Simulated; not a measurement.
# What PBE and HSE06 cost for Ag2O

The system is a crystal of composition Ag2O. A run at the HSE06 level (3 atoms, 6×6×6 k mesh) finished in 2.3 min, on 2 threads of an Arm Neoverse N1.

Cell: 3 atoms, space group Fm-3m, edges of 4.033 Å, angles of 60°, 15.46 Å³ per atom. Single points with forces and stress, run with an electronic-structure code. Settings: a 6×6×6 k mesh; no spin polarisation.

| Method | Basis | Gap (eV) | Pressure (GPa) | Wall time | Hardware | Notes |
| --- | --- | --- | --- | --- | --- | --- |
| PBE | PAW, 420 eV | none | 4.1 | 0.97 s | 4 threads, Arm Neoverse N1 |  |
| r²SCAN | PAW, 500 eV | none | 0.0 | 2.0 s | 4 threads, Arm Neoverse N1 |  |
| HSE06 | PAW, 420 eV | none | 1.8 | 2.3 min | 2 threads, Arm Neoverse N1 | also bands on a path |

No ratio to PBE is drawn for r²SCAN or HSE06, since the runs differ in hardware or settings.

The HSE06 run was launched with `dft run input.yaml --threads 2 --pin off --max-ram 2211MiB --backend cpu --events-out ev --progress --plain --runs-dir out`.

Times are wall-clock times, each measured once on a host shared with other jobs, which makes it rough. The times of the program are those of a development build of December 2026. The results hold for the settings shown, and need not be converged.
